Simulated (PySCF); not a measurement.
# What B97-D and B3LYP cost for CH4F2O3Si

CH4F2O3Si (SMILES O[Si](O)(O)C(F)F) has 11 atoms, and is taken here as neutral and with spin multiplicity 1. An NMR calculation at the B3LYP/pcSseg-1 level (146 basis functions) took 12 s in PySCF, on 1 thread of an Arm Neoverse V1.

Neighbour distances include: Si–O 1.64 to 1.65 Å, Si–C 1.90 Å, C–F 1.36 to 1.37 Å, O–H 0.96 Å. NMR calculations, run with PySCF 2.14.0 (with in-house routines). Settings: pcSseg-1 (146 functions); density fitting. Hardware for each run: 1 thread of an Arm Neoverse V1.

| Method | Mean C shielding (ppm) | Mean H shielding (ppm) | HOMO–LUMO gap (eV) | Wall time |
| --- | --- | --- | --- | --- |
| B97-D | 56.9 | 28.35 | 6.82 | 18 s |
| BP86 | 54.3 | 28.19 | 6.80 | 18 s |
| B3LYP | 56.3 | 28.27 | 8.62 | 12 s |
| LC-ωPBE | 66.8 | 28.15 | 14.33 | 22 s |
| WP04 | 48.7 | 28.42 | 8.86 | 12 s |

At the same numerical settings on the same kind of machine, B3LYP took about 0.68 times as long as B97-D. A ratio under one can come from fewer iterations or a quieter host.

Times are wall-clock times, each measured once on a shared host, where other jobs can slow it. Results belong to these settings; their convergence is not shown here.
